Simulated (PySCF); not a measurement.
# C2N2Tl at 4 levels of theory: results, times and hardware

C2N2Tl has 5 atoms, and is taken here with a charge of +1 and with spin multiplicity 1. A run at the CAM-B3LYP level (82 basis functions) needed 2.7 s in PySCF, on 2 threads of an Arm Neoverse V2, building on an earlier run. Every run below took under ten seconds.

Neighbour distances: Tl–C 2.05 Å, C–N 1.18 Å. Single points with forces, run with PySCF 2.14.0. Settings: Tl def2-SVP with ECP60, C def2-SVP, N def2-SVP (82 functions); density fitting; started from an earlier run. Hardware for each run: 2 threads of an Arm Neoverse V2.

| Method | Energy (hartree) | HOMO–LUMO gap (eV) | Wall time |
| --- | --- | --- | --- |
| revPBE | −357.72538 | 4.62 | 2.1 s |
| M06-L | −357.76725 | 5.15 | 3.1 s |
| CAM-B3LYP | −357.54170 | 9.14 | 2.7 s |
| TPSSh | −357.63172 | 5.80 | 2.9 s |

No ratio to revPBE is drawn for M06-L, CAM-B3LYP or TPSSh, because of a start from an earlier run.

The CAM-B3LYP run was launched with `OMP_NUM_THREADS=2 python run.py`.

Times are wall-clock times, each measured once on a host shared with other jobs, which makes it rough. The results hold for the settings shown, and need not be converged.
